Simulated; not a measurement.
# C2H8B2Ca: results and run times by method

C2H8B2Ca has 13 atoms, and is taken here as neutral and with spin multiplicity 1. A run at the r²SCAN-D4/def2-SVP level (120 basis functions) needed 2.9 s, on 2 threads of an Arm Neoverse V2. Every run below took under ten seconds.

Neighbour distances include: Ca–C 2.28 to 3.11 Å, Ca–B 2.41 Å, C–C 1.52 Å, B–C 1.50 Å. Single points, run with an electronic-structure code. Each run used 2 threads of an Arm Neoverse V2.

| Method | Basis | Energy (hartree) | Wall time | Notes |
| --- | --- | --- | --- | --- |
| r²SCAN-D4 | def2-SVP (120 functions) | −807.91772 | 2.9 s | no search from other starts |
| HF | STO-3G (41 functions) | −798.02977 | 0.20 s |  |

No ratio is drawn from the two times, since the runs differ in settings.

The r²SCAN-D4/def2-SVP run was launched with `dft run input.yaml --threads 2 --pin off --max-ram 4350MiB --events-out events.jsonl --progress --plain --runs-dir runs`.

Times are wall-clock times, each measured once on a host shared with other jobs, which makes it rough. The times of the program are those of a development build of December 2026. Unless noted, its times include a search for a lower state from other starts. The results hold for the settings shown, and need not be converged.
